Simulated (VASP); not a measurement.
# The cost of calculations on K3CuC4N4

The system is a periodic cell of composition K3CuC4N4. A run at the r²SCAN level (24 atoms, 4×4×4 k mesh) needed 6.5 min in VASP, on one NVIDIA H100 GPU and 4 MPI ranks on an AMD EPYC 7R13 (Zen 3).

Cell: 24 atoms, space group R3c, edges of 8.077 Å, angles of 75.6°, 20.18 Å³ per atom. Single points with forces, stress and field gradients, run with VASP 6.6.1. Settings: no spin polarisation.

| Method | Basis | k mesh | Gap (eV) | Pressure (GPa) | Largest force (eV/Å) | Wall time | Hardware |
| --- | --- | --- | --- | --- | --- | --- | --- |
| LDA | PAW (C, Cu, K_sv, N), 520 eV | 4×4×4 | 4.10 | −3.8 | 0.687 | 15 min | 1 MPI rank, Intel Xeon (Emerald Rapids) |
| PBEsol | PAW (C, Cu, K_sv, N), 520 eV | 5×5×5 | 4.18 | −1.4 | 0.172 | 5.4 min | 1 × NVIDIA H100 + 4 MPI ranks, AMD EPYC 7R13 (Zen 3) |
| r²SCAN | PAW (C, Cu, K_sv, N), 580 eV | 4×4×4 | 4.43 | −1.7 | 0.728 | 6.5 min | 1 × NVIDIA H100 + 4 MPI ranks, AMD EPYC 7R13 (Zen 3) |

No ratio to LDA is drawn for r²SCAN, since the runs differ in hardware and settings. The time of r²SCAN includes a first step with PBE, which took 3.4 min. A busy host probably lengthened the run of r²SCAN.

Each step of the r²SCAN run was launched with `mpirun -np 4 vasp_std > vasp.out`.

Each time is the wall time of a single run on a shared host, where other jobs can slow it. Other jobs may have used the GPU too. Gaps are read on the k mesh, which can miss the band edges. The results hold for the settings shown, and need not be converged.
